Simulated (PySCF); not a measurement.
# LaH2OCl3 at 2 levels of theory: results, times and hardware

LaH2OCl3 has 7 atoms, and is taken here as neutral and with spin multiplicity 1. A run at the M06-L level (111 basis functions) needed 11 s in PySCF, on 2 threads of an Arm Neoverse V1, building on an earlier run. Every run below took under a minute.

Neighbour distances: La–Cl 2.62 to 2.63 Å, La–O 2.53 Å, O–H 0.97 Å. Single points with forces, run with PySCF 2.14.0. Settings: La lcecp-1-SVP with ECP46, Cl def2-SVP, O def2-SVP, H def2-SVP (111 functions); density fitting; started from an earlier run. Each run used 2 threads of an Arm Neoverse V1.

| Method | Energy (hartree) | HOMO–LUMO gap (eV) | Dipole (D) | Wall time |
| --- | --- | --- | --- | --- |
| M06-L | −1488.43187 | 5.59 | 5.23 | 11 s |
| TPSS | −1488.50588 | 5.04 | 5.26 | 11 s |

No ratio is drawn from the two times, because of a start from an earlier run.

The M06-L run was launched with `OMP_NUM_THREADS=2 python run.py`.

Times are wall-clock times, each measured once on a shared host, where other jobs can slow it. Results belong to these settings; their convergence is not shown here.
